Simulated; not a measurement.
# Timings for C2H4LiSi: HF and r²SCAN

C2H4LiSi has 8 atoms, and is taken here as neutral and with spin multiplicity 2. A run at the r²SCAN-D4/def2-SVP level (75 basis functions) finished in 6.3 s, on 1 thread of an Arm Neoverse V1.

Neighbour distances include: Si–C 1.91 to 1.99 Å, Li–Si 2.51 Å, C–C 1.29 Å, Li–C 2.30 to 2.43 Å. No bond of normal length joins C2H2LiSi, H and H, which come within 0.81 Å. Single points, computed with an electronic-structure code. Settings: unrestricted. Hardware for each run: 1 thread of an Arm Neoverse V1.
- r²SCAN-D4 (def2-SVP, 75 functions; no search from other starts): 6.3 s; energy −375.15391 hartree
- HF (STO-3G, 28 functions): 0.32 s; energy −369.82684 hartree

No cost ratio is given, since the runs differ in settings.

The r²SCAN-D4/def2-SVP run was launched with `dft run input.yaml --threads 1 --pin off --max-ram 2610MiB --events-out events.jsonl --progress --plain --runs-dir runs`.

Times are wall-clock times, each measured once on a shared host, where other jobs can slow it. The times of the program are those of a development build of December 2026. Unless noted, its times include a search for a lower state from other starts. Results belong to these settings; their convergence is not shown here.
